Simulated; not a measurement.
# The cost of calculations on Ga63O95F

The system is a supercell of composition Ga63O95F with a charge of −2 per cell. A run at the HSE06 level (159 atoms, 1×1×1 k mesh) needed 37 s, on one NVIDIA H100 GPU and 4 threads of an AMD EPYC 7R13 (Zen 3), building on an earlier run. Every run below took under a minute.

Cell: 159 atoms, edges of 12.456, 12.333 and 11.754 Å, angles of 90°, 103.7° and 90°, 11.03 Å³ per atom. Single points with forces, run with an electronic-structure code. Settings: no spin polarisation. Each one ran with one NVIDIA H100 GPU and 4 threads of an AMD EPYC 7R13 (Zen 3).

| Method | Basis | k mesh | Gap (eV) | Largest force (eV/Å) | Wall time | Notes |
| --- | --- | --- | --- | --- | --- | --- |
| PBE | PAW (an earlier set), 420 eV | 2×2×2 shifted | 1.95 | 0.039 | 30 s | started from an earlier run; also populations and analysis of states |
| r²SCAN | PAW (an earlier set), 500 eV | 1×1×1 | 1.89 | 0.406 | 5.2 s |  |
| HSE06 | PAW (an earlier set), 420 eV | 1×1×1 | 3.00 | 0.530 | 37 s | started from an earlier run; also populations and analysis of states |

No ratio to PBE is drawn for r²SCAN or HSE06, since the runs differ in settings.

Times are wall-clock times, each measured once on a host shared with other jobs, which makes it rough. Other jobs may have used the GPU too. The times of the program are those of a development build of December 2026. Gaps lie between the cell's highest filled and lowest empty level on the k mesh. Results belong to these settings; their convergence is not shown here.
